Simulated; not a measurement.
# What BLYP and CCSD(T) cost for C7H7

C7H7 (SMILES [CH2+]c1ccccc1) has 14 atoms, and is taken here with a charge of +1 and with spin multiplicity 1. A run at the CCSD(T)/def2-TZVPP level (315 basis functions) finished in 23 min, on 4 threads of an Arm Neoverse V2.

Neighbour distances: C–C 1.36 to 1.43 Å, C–H 1.08 to 1.09 Å. Single points, run with an electronic-structure code.

| Method | Basis | Energy (hartree) | Correlation energy (hartree) | HOMO–LUMO gap (eV) | Wall time | Hardware | Notes |
| --- | --- | --- | --- | --- | --- | --- | --- |
| BLYP-D4 | def2-TZVPP (315 functions) | −270.66371 | – | 2.29 | 3.2 s | 4 threads, Arm Neoverse V2 |  |
| revPBE-D4 | def2-TZVPP (315 functions) | −270.71676 | – | 2.31 | 3.1 s | 4 threads, Arm Neoverse V2 |  |
| B97M-V | def2-TZVPP (315 functions) | −270.77032 | – | 2.58 | 13 s | 4 threads, Arm Neoverse V2 |  |
| r²SCAN-D4 | def2-TZVPP (315 functions) | −270.58933 | – | – | 6.4 s | 4 threads, Arm Neoverse V1 |  |
| HSE06-D4 | def2-TZVPP (315 functions) | −270.41035 | – | 3.30 | 4.8 s | 4 threads, Arm Neoverse V2 |  |
| PBE0-D4 | def2-TZVPP (315 functions) | −270.42638 | – | 4.06 | 4.1 s | 4 threads, Arm Neoverse V2 |  |
| r²SCAN0-D4 | def2-TZVPP (315 functions) | −270.55817 | – | 4.21 | 7.0 s | 4 threads, Arm Neoverse V2 |  |
| PBE-QIDH | def2-TZVPP (315 functions) | −270.36598 | – | – | 12 s | 4 threads, Arm Neoverse V2 | 7 frozen orbitals |
| MP2 | def2-QZVPP (609 functions) | −270.12386 | −1.13297 | – | 49 s | 4 threads, Arm Neoverse V2 | 7 frozen orbitals |
| RPA@PBE | def2-TZVPP (315 functions) | −270.64943 | −1.73454 | – | 8.0 s | 4 threads, Arm Neoverse V2 | 7 frozen orbitals |
| CCSD(T) | def2-TZVPP (315 functions) | −270.13921 | −1.15954 | – | 23 min | 4 threads, Arm Neoverse V2 | 7 frozen orbitals |

At the same numerical settings on the same kind of machine, PBE-QIDH/def2-TZVPP took about 3.6 times as long as BLYP-D4/def2-TZVPP, RPA@PBE/def2-TZVPP about 2.5 times and CCSD(T)/def2-TZVPP about 430 times. No ratio to BLYP-D4/def2-TZVPP is drawn for r²SCAN-D4/def2-TZVPP or MP2/def2-QZVPP, since the runs differ in hardware or settings.

The CCSD(T)/def2-TZVPP run was launched with `dft run in.yaml --threads 4 --pin off --events-out ev --progress --plain --max-ram 11315MiB`.

Times are wall-clock times, each measured once on a shared host, where other jobs can slow it. The times of the program are those of a development build of December 2026. Unless noted, its times include a search for a lower state from other starts. Results belong to these settings; their convergence is not shown here.
